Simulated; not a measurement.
# What r²SCAN and CCSD(T) cost for GaSiH3ClF

GaSiH3ClF (SMILES F[SiH2][GaH][Cl]) has 7 atoms, and is taken here as neutral and with spin multiplicity 1. A run at the CCSD(T)/def2-SVP level (97 basis functions) needed 7.5 s, on 1 thread of an Intel Xeon 6975P-C (Granite Rapids). Every run below took under a minute.

Neighbour distances include: Ga–Cl 2.17 Å, Ga–Si 2.40 Å, Si–F 1.63 Å, Ga–H 1.56 Å. Single points, computed with an electronic-structure code. Each run used 1 thread of an Intel Xeon 6975P-C (Granite Rapids).

| Method | Basis | Energy (hartree) | Correlation energy (hartree) | HOMO–LUMO gap (eV) | Dipole (D) | Wall time | Notes |
| --- | --- | --- | --- | --- | --- | --- | --- |
| PBE0 | def2-TZVPD (210 functions) | −2775.74850 | – | 5.67 | 0.81 | 11 s | also forces |
| MP2 | def2-TZVPP (205 functions) | −2773.83495 | −0.78107 | – | – | 6.3 s | 20 frozen orbitals |
| CCSD(T) | def2-SVP (97 functions) | −2773.07426 | −0.66426 | – | – | 7.5 s | 20 frozen orbitals |

No ratio to PBE0/def2-TZVPD is drawn for MP2/def2-TZVPP or CCSD(T)/def2-SVP, since the runs differ in settings.

Another geometry was used too. Neighbour distances include: Ga–Cl 2.10 Å, Ga–Si 2.41 Å, Si–F 1.62 Å, Ga–H 1.62 Å. Single point, run with an electronic-structure code. Settings: def2-SVP (97 functions); no search from other starts. r²SCAN-D4 took 1.7 s on 1 thread of an Intel Xeon 6975P-C (Granite Rapids). Result: energy −2775.61989 hartree, HOMO–LUMO gap 3.98 eV.

The CCSD(T)/def2-SVP run was launched with `dft run input.yaml --threads 1 --pin off --max-ram 2610MiB --events-out events.jsonl --progress --plain --runs-dir runs`.

Each time is the wall time of a single run on a host shared with other jobs, which makes it rough. The times of the program are those of a development build of December 2026. Unless noted, its times include a search for a lower state from other starts. The results hold for the settings shown, and need not be converged.
